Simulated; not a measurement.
# LaSBr at 2 levels of theory: results, times and hardware

The system is a slab of composition LaSBr. A run at the r²SCAN level (3 atoms, 6×6×1 k mesh) needed 22 s, on 2 threads of an Arm Neoverse V1.

Cell: 3 atoms, edges of 4.151, 4.151 and 32.000 Å, angles of 90°, 90° and 120°. Single points with forces, stress, bands on a path and populations, computed with an electronic-structure code. Settings: a 6×6×1 k mesh; no spin polarisation.

| Method | Basis | Gap (eV) | Largest force (eV/Å) | Wall time | Hardware | Notes |
| --- | --- | --- | --- | --- | --- | --- |
| PBE-D3(BJ) | PAW, 420 eV | 2.71 | 0.001 | 20 s | 2 threads, Intel Xeon Platinum 8488C (Sapphire Rapids) | also DOS, Bader charges and fields on a grid |
| r²SCAN | PAW, 500 eV | 3.01 | 0.051 | 22 s | 2 threads, Arm Neoverse V1 |  |

No cost ratio is given, since the runs differ in hardware and settings.

The r²SCAN run was launched with `dft run input.yaml --threads 2 --pin off --max-ram 5632MiB --backend cpu --events-out ev --progress --plain --runs-dir out`.

Each time is the wall time of a single run on a shared host, where other jobs can slow it. The program was a development build of December 2026, and later builds may differ in speed. Gaps lie between the cell's highest filled and lowest empty level on the k mesh. The results hold for the settings shown, and need not be converged.
